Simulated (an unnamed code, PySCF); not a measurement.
# Timings for C5H11FO: r²SCAN and more

C5H11FO (SMILES COC(C)C(C)F) has 18 atoms, and is taken here as neutral and with spin multiplicity 1. A TDDFT calculation at the PBE0/def2-SVPD level (234 basis functions) finished in PySCF, on 1 thread of an Arm Neoverse V1.

Neighbour distances: C–F 1.39 Å, C–O 1.41 Å, C–C 1.52 to 1.55 Å, C–H 1.09 to 1.10 Å. Single points, run with the unnamed code. Each run used 4 threads of an Arm Neoverse V2.
- r²SCAN-D4 (def2-SVP, 153 functions; no search from other starts): 1.6 s; energy −371.72322 hartree
- HF (STO-3G, 46 functions): 0.16 s; energy −365.32254 hartree

No cost ratio is given, since the runs differ in settings.

Another geometry was used too. Neighbour distances: C–F 1.39 Å, C–O 1.41 Å, C–C 1.52 to 1.54 Å, C–H 1.08 to 1.10 Å. TDDFT calculation with polarisability, computed with PySCF 2.14.0 (with in-house routines). Settings: def2-SVPD (234 functions); density fitting; PBE0 (6 singlets and 2 triplets) on 1 thread of an Arm Neoverse V1. Result: lowest singlet excitation 7.14 eV, HOMO–LUMO gap 8.20 eV.

The r²SCAN-D4/def2-SVP run was launched with `dft run input.yaml --threads 4 --pin off --max-ram 7830MiB --events-out events.jsonl --progress --plain --runs-dir runs`.

Each time is the wall time of a single run on a host shared with other jobs, which makes it rough. The unnamed code was a development build of December 2026, and later builds may differ in speed. Unless noted, its times include a search for a lower state from other starts. The results hold for the settings shown, and need not be converged.
